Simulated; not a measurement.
# Gd2CCl at 5 levels of theory: results, times and hardware

The system is a crystal of composition Gd2CCl. A run at the PBE0 level (4 atoms, 6×6×6 k mesh) finished in 2.8 min, on 4 threads of an Intel Xeon 6975P-C (Granite Rapids), building on an earlier run.

Starting cell: 4 atoms, space group R-3m, edges of 7.195 Å, angles of 29.7°, 20.29 Å³ per atom. Relaxations at fixed volume, computed with an electronic-structure code. Further output: populations. Settings: an 8×8×8 k mesh; spin-polarised; started from an earlier run. Each run used 4 threads of an Arm Neoverse V2.
- BLYP-D3(BJ)+U (plane waves to 420 eV with PAW; U = 6 eV on Gd): 32 s; no gap, net moment 14.30 μB
- RPBE-D4+U (plane waves to 420 eV with PAW; U = 6 eV on Gd): 28 s; no gap, net moment 14.54 μB
- r²SCAN+rVV10+U (plane waves to 500 eV with PAW; U = 4 eV on Gd): 89 s; no gap, net moment 14.62 μB

No ratio to BLYP-D3(BJ)+U is drawn for r²SCAN+rVV10+U, since the runs differ in settings.

The cell is the same as at the start above. Single points with forces, stress and populations, run with an electronic-structure code. Settings: plane waves to 420 eV with PAW; a 6×6×6 k mesh; spin-polarised. Each run used 4 threads of an Intel Xeon 6975P-C (Granite Rapids).
- PBE (also fields on a grid): 4.2 s; no gap, pressure 0.3 GPa, largest force 0.025 eV/Å, net moment 14.39 μB
- PBE0 (started from an earlier run; also DOS): 2.8 min; no gap, pressure −0.2 GPa, largest force 0.303 eV/Å, net moment 14.72 μB

No ratio is drawn from the two times, since the runs differ in settings.

The PBE0 run was launched with `dft run input.yaml --threads 4 --pin off --max-ram 6144MiB --backend cpu --events-out ev --progress --plain --runs-dir out`.

Times are wall-clock times, each measured once on a host shared with other jobs, which makes it rough. The times of the program are those of a development build of December 2026. With spin, its times can include a search for a lower state. The results hold for the settings shown, and need not be converged.
